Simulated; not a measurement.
# The cost of calculations on CH7BFNOSi

CH7BFNOSi (SMILES BC(F)[SiH](N)O) has 13 atoms, and is taken here as neutral and with spin multiplicity 1. A geometry optimisation at the PBE0-D4/STO-3G level (41 basis functions) finished in 2.3 min, on 1 thread of an Intel Xeon 6975P-C (Granite Rapids). Every run below took under five minutes.

Neighbour distances at the start include: Si–O 1.71 Å, Si–N 1.73 Å, Si–C 1.93 Å, C–F 1.38 Å. Geometry optimisations, computed with an electronic-structure code.

| Method | Basis | Energy (hartree) | Dipole (D) | Wall time | Hardware | Notes |
| --- | --- | --- | --- | --- | --- | --- |
| PBE-D4 | def2-SVP (123 functions) | −585.74048 | 2.81 | 71 s | 2 threads, AMD EPYC 7R13 (Zen 3) |  |
| CAM-B3LYP-D4 | STO-3G (41 functions) | −579.02093 | 3.81 | 2.9 min | 1 thread, Arm Neoverse V1 |  |
| PBE0-D4 | STO-3G (41 functions) | −578.71764 | 1.69 | 2.3 min | 1 thread, Intel Xeon 6975P-C (Granite Rapids) | unrestricted |

No ratio to PBE-D4/def2-SVP is drawn for CAM-B3LYP-D4/STO-3G or PBE0-D4/STO-3G, since the runs differ in hardware and settings.

The PBE0-D4/STO-3G run was launched with `dft run input.yaml --threads 1 --pin off --max-ram 2048MiB --backend cpu --events-out ev --progress --plain --runs-dir out`.

Each time is the wall time of a single run on a host shared with other jobs, which makes it rough. The times of the program are those of a development build of December 2026. Unless noted, its times include a search for a lower state from other starts. The results hold for the settings shown, and need not be converged.
